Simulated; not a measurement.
# How long does HSE06 take for Ge52P?

The system is a supercell of composition Ge52P with a charge of −1 per cell. A run at the HSE06 level (53 atoms, 1×1×1 shifted k mesh) took 26 s, on one NVIDIA H100 GPU and 2 threads of an AMD EPYC 7R13 (Zen 3). Every run below took under a minute.

Cell: 53 atoms, edges of 12.032 Å, angles of 60°, 23.24 Å³ per atom. Single points with forces, computed with an electronic-structure code. Settings: no spin polarisation. Hardware for each run: one NVIDIA H100 GPU and 2 threads of an AMD EPYC 7R13 (Zen 3).
- PBE (plane waves to 420 eV with PAW (an earlier set); 2×2×2 shifted mesh): 4.4 s; no gap, largest force 0.435 eV/Å
- r²SCAN (plane waves to 500 eV with PAW (an earlier set); 1×1×1 shifted mesh): 5.7 s; gap 0.14 eV, largest force 0.292 eV/Å
- HSE06 (plane waves to 420 eV with PAW (an earlier set); 1×1×1 shifted mesh): 26 s; largest force 0.249 eV/Å

No ratio to PBE is drawn for r²SCAN or HSE06, since the runs differ in settings. At one k point in this cell, the results of HSE06 may be off.

Each time is the wall time of a single run on a shared host, where other jobs can slow it. Other jobs may have used the GPU too. The program was a development build of December 2026, and later builds may differ in speed. Gaps lie between the cell's highest filled and lowest empty level on the k mesh. Results belong to these settings; their convergence is not shown here.
